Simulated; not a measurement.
BSbH4Te: results and run times by method

BSbH4Te has 7 atoms, and is taken here with a charge of −1 and with spin multiplicity 2. A run at the r²SCAN/ANO-RCC-VTZP level (222 basis functions) took 91 s, on 2 threads of an Arm Neoverse V2.

Neighbour distances include: Sb–Te 2.75 Å, B–Sb 2.21 Å, Te–H 1.66 Å, Sb–H 1.71 Å. Single points with forces, run with an electronic-structure code. Hardware for each run: 2 threads of an Arm Neoverse V2.

Method       Basis                         Energy (hartree)  Wall time  Notes
BLYP-D3(BJ)  def2-TZVPP (187 functions)    −535.44830        2.7 s      unrestricted; no search from other starts; density fitting; core potential
r²SCAN       ANO-RCC-VTZP (222 functions)  −13301.79632      91 s       restricted open-shell

No ratio is drawn from the two times, since the runs differ in settings.

The r²SCAN/ANO-RCC-VTZP run was launched with:
    dft run in.yaml --threads 2 --pin off --events-out ev --progress --plain --max-ram 4352MiB

Times are wall-clock times, each measured once on a host shared with other jobs, which makes it rough. The program was a development build of December 2026, and later builds may differ in speed. Unless noted, its times include a search for a lower state from other starts. Results belong to these settings; their convergence is not shown here.
